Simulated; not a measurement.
What PBE and B2PLYP cost for CHHgN

CHHgN (SMILES N#[C][HgH]) has 4 atoms, and is taken here as neutral and with spin multiplicity 1. A geometry optimisation at the B2PLYP/def2-TZVPP level (135 basis functions) took 38 s, on 2 threads of an Arm Neoverse V1.

Neighbour distances at the start: Hg–C 2.04 Å, C–N 1.15 Å, Hg–H 1.61 Å. Geometry optimisations, run with an electronic-structure code. Settings: def2-TZVPP (135 functions); core potential. Each run used 2 threads of an Arm Neoverse V1.

Method     Energy (hartree)  Dipole (D)  Wall time  Notes
PBE-D4     −246.88021        4.11        8.6 s
r²SCAN-D4  −246.96833        4.21        13 s
B3LYP-D4   −247.01476        4.29        12 s
B2PLYP     −246.75300        –           38 s       2 frozen orbitals

No ratio to PBE-D4 is drawn for r²SCAN-D4, B3LYP-D4 or B2PLYP, because of possibly different numbers of steps.

The B2PLYP run was launched with:
    dft run input.yaml --threads 2 --pin off --max-ram 5120MiB --backend cpu --events-out ev --progress --plain --runs-dir out

Times are wall-clock times, each measured once on a host shared with other jobs, which makes it rough. The program was a development build of December 2026, and later builds may differ in speed. Unless noted, its times include a search for a lower state from other starts. Results belong to these settings; their convergence is not shown here.
